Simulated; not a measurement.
# C2H5NS: results and run times by method

C2H5NS (SMILES C=C(N)S) has 9 atoms, and is taken here as neutral and with spin multiplicity 3, which need not be its ground state. A run at the CCSDT/6-31G level (50 basis functions) took 2.6 min, on 2 threads of an Arm Neoverse V1.

Neighbour distances include: C–S 1.77 Å, C–N 1.38 Å, C–C 1.33 Å, S–H 1.34 Å. Single point, run with an electronic-structure code. Settings: 6-31G (50 functions); unrestricted. CCSDT (8 frozen orbitals) took 2.6 min on 2 threads of an Arm Neoverse V1. Result: energy −530.70944 hartree, correlation energy −0.35380 hartree.

Another geometry was used too. Neighbour distances include: C–S 1.78 Å, C–N 1.38 Å, C–C 1.33 Å, S–H 1.33 Å. Single point, computed with an electronic-structure code. Settings: def2-SVP (85 functions); unrestricted; no search from other starts. r²SCAN-D4 took 3.3 s on 2 threads of an Arm Neoverse V1. Result: energy −531.66131 hartree.

The CCSDT/6-31G run was launched with `dft run in.yaml --threads 2 --pin off --events-out ev --progress --plain --max-ram 4352MiB`.

Times are wall-clock times, each measured once on a host shared with other jobs, which makes it rough. The program was a development build of December 2026, and later builds may differ in speed. Unless noted, its times include a search for a lower state from other starts. Results belong to these settings; their convergence is not shown here.
